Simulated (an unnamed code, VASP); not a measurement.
# What r²SCAN cost for CoNi16Si16

The system is a supercell of composition CoNi16Si16. A run at the r²SCAN level (33 atoms, 3×2×3 k mesh) finished in 68 s in the unnamed code, on one NVIDIA H100 GPU and 2 threads of an AMD EPYC 7R13 (Zen 3).

Cell: 33 atoms, edges of 8.324 Å, angles of 103.8°, 131.8° and 95.5°, 11.85 Å³ per atom. Single point with forces, computed with the unnamed code. Settings: plane waves to 500 eV with PAW (an earlier set); a 3×2×3 k mesh; spin-polarised. r²SCAN took 68 s on one NVIDIA H100 GPU and 2 threads of an AMD EPYC 7R13 (Zen 3). Result: no gap, largest force 0.177 eV/Å, net moment 0.24 μB.

The cell is the same as above. Single point with forces, stress and populations, computed with VASP 6.6.1. Settings: plane waves to 520 eV with PAW (Co, Ni, Si); a 3×2×3 k mesh; spin-polarised; PBE with 1 MPI rank on an Intel Xeon (Emerald Rapids). Result: no gap, pressure 6.3 GPa, largest force 0.080 eV/Å.

Times are wall-clock times, each measured once on a shared host, where other jobs can slow it. Other jobs may have used the GPU too. The times of the unnamed code are those of a development build of December 2026. With spin, its times can include a search for a lower state. Some runs may not have reached the lowest state. The results hold for the settings shown, and need not be converged.
